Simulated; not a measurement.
What PBEsol and HSE06 cost for Zn16Sn16P32F

The system is a supercell of composition Zn16Sn16P32F with a charge of +1 per cell. A run at the HSE06 level (65 atoms, 1×1×1 shifted k mesh) needed 29 s, on one NVIDIA GB200 GPU and 8 threads of an Arm Neoverse V2. Every run below took under a minute.

Cell: 65 atoms, edges of 11.244, 11.244 and 11.281 Å, angles of 90°, 21.94 Å³ per atom. Single point with forces, populations and analysis of states, run with an electronic-structure code. Settings: plane waves to 420 eV with PAW; a 1×1×1 shifted k mesh; no spin polarisation; symmetry off. HSE06 took 29 s on one NVIDIA GB200 GPU and 8 threads of an Arm Neoverse V2. Result: gap 0.22 eV, largest force 0.439 eV/Å.

At one k point in this cell, the results of HSE06 may be off.

Starting cell: 65 atoms, edges of 11.244, 11.244 and 11.281 Å, angles of 90°, 21.94 Å³ per atom. Its atoms' positions may differ from those above. Relaxation of the atoms, computed with an electronic-structure code. Further output: populations. Settings: plane waves to 420 eV with PAW; a 1×1×1 shifted k mesh; no spin polarisation; symmetry off. PBEsol took 5.5 s on one NVIDIA GB200 GPU and 8 threads of an Arm Neoverse V2. Result: gap 0.04 eV.

The HSE06 run was launched with:
    dft run in.yaml --threads 8 --pin off --max-ram 118750MiB --runs-dir r --events-out ev --progress --plain --backend cuda --devices 0, --max-vram 170GiB

Times are wall-clock times, each measured once on a host shared with other jobs, which makes it rough. Other jobs may have used the GPU too. The program was a development build of December 2026, and later builds may differ in speed. Gaps lie between the cell's highest filled and lowest empty level on the k mesh. The results hold for the settings shown, and need not be converged.
